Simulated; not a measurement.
# BSiP at 12 levels of theory: results, times and hardware

BSiP has 3 atoms, and is taken here as neutral and with spin multiplicity 5, which need not be its ground state. A run at the CCSD(T)/def2-QZVPP level (197 basis functions) took 87 s, on 4 threads of an Arm Neoverse V1.

Neighbour distances: Si–P 2.13 Å, B–P 1.81 Å, B–Si 2.03 Å. Single points, computed with an electronic-structure code.

| Method | Basis | Energy (hartree) | Correlation energy (hartree) | Wall time | Hardware | Notes |
| --- | --- | --- | --- | --- | --- | --- |
| BLYP | cc-pVDZ (50 functions) | −655.45302 | – | 6.5 s | 1 thread, Arm Neoverse V1 | unrestricted |
| PBE | cc-pVDZ (50 functions) | −655.13141 | – | 5.0 s | 1 thread, Arm Neoverse V1 | unrestricted |
| r²SCAN | cc-pVDZ (50 functions) | −655.41165 | – | 11 s | 1 thread, Arm Neoverse V1 | unrestricted |
| HF | cc-pVDZ (50 functions) | −654.16442 | – | 1.6 s | 1 thread, Arm Neoverse V1 | unrestricted |
| B3LYP | cc-pVDZ (50 functions) | −655.49673 | – | 2.8 s | 1 thread, Arm Neoverse V1 | unrestricted |
| PBE0 | cc-pVDZ (50 functions) | −655.18843 | – | 2.9 s | 1 thread, Arm Neoverse V1 | unrestricted |
| ωB97M-V | cc-pVDZ (50 functions) | −655.40889 | – | 16 s | 1 thread, Arm Neoverse V1 | unrestricted |
| B2PLYP | cc-pVDZ (50 functions) | −655.17908 | – | 4.0 s | 1 thread, Arm Neoverse V1 | 11 frozen orbitals; unrestricted |
| MP2 | STO-3G (23 functions) | −646.72337 | −0.10243 | 1.0 s | 1 thread, Arm Neoverse V1 | 11 frozen orbitals; restricted open-shell |
| RPA@PBE | cc-pVDZ (50 functions) | −654.55009 | −0.41126 | 9.0 s | 1 thread, Arm Neoverse V1 | 11 frozen orbitals; unrestricted |
| CCSD(T) | cc-pVDZ (50 functions) | −654.43339 | −0.26897 | 13 s | 1 thread, Arm Neoverse V1 | 11 frozen orbitals; unrestricted |
| CCSD(T) | cc-pVTZ (98 functions) | −654.52013 | −0.32801 | 30 s | 1 × NVIDIA H100 + 2 threads, AMD EPYC 7R13 (Zen 3) | 11 frozen orbitals; unrestricted; also forces |
| CCSD(T) | def2-QZVPP (197 functions) | −654.54974 | −0.34701 | 87 s | 4 threads, Arm Neoverse V1 | 11 frozen orbitals; unrestricted |
| CCSDT(Q) | cc-pVDZ (50 functions) | −654.43671 | −0.27229 | 53 s | 1 thread, Arm Neoverse V1 | 11 frozen orbitals; unrestricted |

No ratio to PBE/cc-pVDZ is drawn for the higher levels, because of different hardware or settings or searches for a lower state. CCSDT(Q)/cc-pVDZ lies 3.32 millihartree below CCSD(T)/cc-pVDZ.

The CCSD(T)/def2-QZVPP run was launched with `dft run in.yaml --threads 4 --pin off --events-out ev --progress --plain --max-ram 9574MiB`.

Each time is the wall time of a single run on a shared host, where other jobs can slow it. Other jobs may have used the GPU too. The program was a development build of December 2026, and later builds may differ in speed. Unless noted, its times include a search for a lower state from other starts. Results belong to these settings; their convergence is not shown here.
